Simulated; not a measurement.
# Timings for C2HSSi: PBE, CCSD(T) and more

C2HSSi has 5 atoms, and is taken here as neutral and with spin multiplicity 2. A run at the CCSD(T)/def2-TZVPP level (160 basis functions) took 75 s, on 2 threads of an Arm Neoverse V1. Every run below took under five minutes.

Neighbour distances: C–S 1.61 Å, Si–C 1.77 to 1.93 Å, C–C 1.36 Å, C–H 1.08 Å. Single points, computed with an electronic-structure code. Settings: def2-TZVPP (160 functions); unrestricted. Each run used 2 threads of an Arm Neoverse V1.

| Method | Energy (hartree) | Correlation energy (hartree) | Wall time | Notes |
| --- | --- | --- | --- | --- |
| PBE-D4 | −764.05043 | – | 3.0 s |  |
| r²SCAN-D4 | −764.35625 | – | 7.5 s |  |
| B3LYP-D4 | −764.49809 | – | 4.3 s |  |
| PBE0-D4 | −764.10306 | – | 4.8 s |  |
| ωB97M-V | −764.38674 | – | 16 s |  |
| CCSD(T) | −763.35353 | −0.61752 | 75 s | 12 frozen orbitals |

No ratio to PBE-D4 is drawn for the higher levels, because of different settings or searches for a lower state.

The CCSD(T) run was launched with `dft run in.yaml --threads 2 --pin off --events-out ev --progress --plain --max-ram 4352MiB`.

Each time is the wall time of a single run on a shared host, where other jobs can slow it. The program was a development build of December 2026, and later builds may differ in speed. Unless noted, its times include a search for a lower state from other starts. Results belong to these settings; their convergence is not shown here.
